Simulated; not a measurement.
# The cost of calculations on C2H9ClInN

C2H9ClInN (SMILES [CH3][In-]([CH3])([NH3+])[Cl]) has 14 atoms, and is taken here as neutral and with spin multiplicity 1. A run at the CCSD(T)/def2-SVP level (131 basis functions) finished in 5.5 s, on 4 threads of an AMD EPYC 9R45 (Zen 5). Every run below took under ten seconds.

Neighbour distances include: In–Cl 2.42 Å, In–N 2.38 Å, In–C 2.15 Å, N–H 1.01 to 1.02 Å. Single points, run with an electronic-structure code. Settings: core potential. Each run used 4 threads of an AMD EPYC 9R45 (Zen 5).

| Method | Basis | Energy (hartree) | Correlation energy (hartree) | HOMO–LUMO gap (eV) | Dipole (D) | Wall time | Notes |
| --- | --- | --- | --- | --- | --- | --- | --- |
| LDA | def2-TZVPP (311 functions) | −783.81610 | – | 4.86 | – | 0.75 s |  |
| BLYP-D4 | def2-TZVPP (311 functions) | −786.76265 | – | 4.64 | – | 1.2 s |  |
| B97M-V | def2-TZVPP (311 functions) | −786.74508 | – | 5.28 | – | 4.1 s |  |
| r²SCAN-D4 | def2-TZVPP (311 functions) | −786.83051 | – | 5.70 | 5.47 | 2.3 s | also forces |
| HSE06-D4 | def2-TZVPP (311 functions) | −786.54101 | – | 6.05 | – | 2.0 s |  |
| PBE0-D4 | def2-TZVPP (311 functions) | −786.55921 | – | 6.81 | – | 1.8 s |  |
| r²SCANh-D4 | def2-TZVPP (311 functions) | −786.81032 | – | 6.39 | – | 2.6 s |  |
| PBE-QIDH | def2-TZVPP (311 functions) | −786.25117 | – | – | – | 3.4 s | 12 frozen orbitals |
| MP2 | def2-TZVPP (311 functions) | −785.36600 | −1.08228 | – | – | 2.4 s | 12 frozen orbitals |
| RPA@PBE | def2-TZVPP (311 functions) | −785.95013 | −1.72787 | – | – | 3.4 s | 12 frozen orbitals |
| CCSD(T) | def2-SVP (131 functions) | −784.75495 | −0.79142 | – | – | 5.5 s | 12 frozen orbitals |

On like hardware and at like settings, PBE-QIDH/def2-TZVPP took about 2.8 times as long as BLYP-D4/def2-TZVPP, MP2/def2-TZVPP about 2.0 times and RPA@PBE/def2-TZVPP about 2.8 times. No ratio to BLYP-D4/def2-TZVPP is drawn for r²SCAN-D4/def2-TZVPP or CCSD(T)/def2-SVP, since the runs differ in settings.

The CCSD(T)/def2-SVP run was launched with `dft run in.yaml --threads 4 --pin off --events-out ev --progress --plain --max-ram 11315MiB`.

Each time is the wall time of a single run on a shared host, where other jobs can slow it. The times of the program are those of a development build of December 2026. Unless noted, its times include a search for a lower state from other starts. The results hold for the settings shown, and need not be converged.
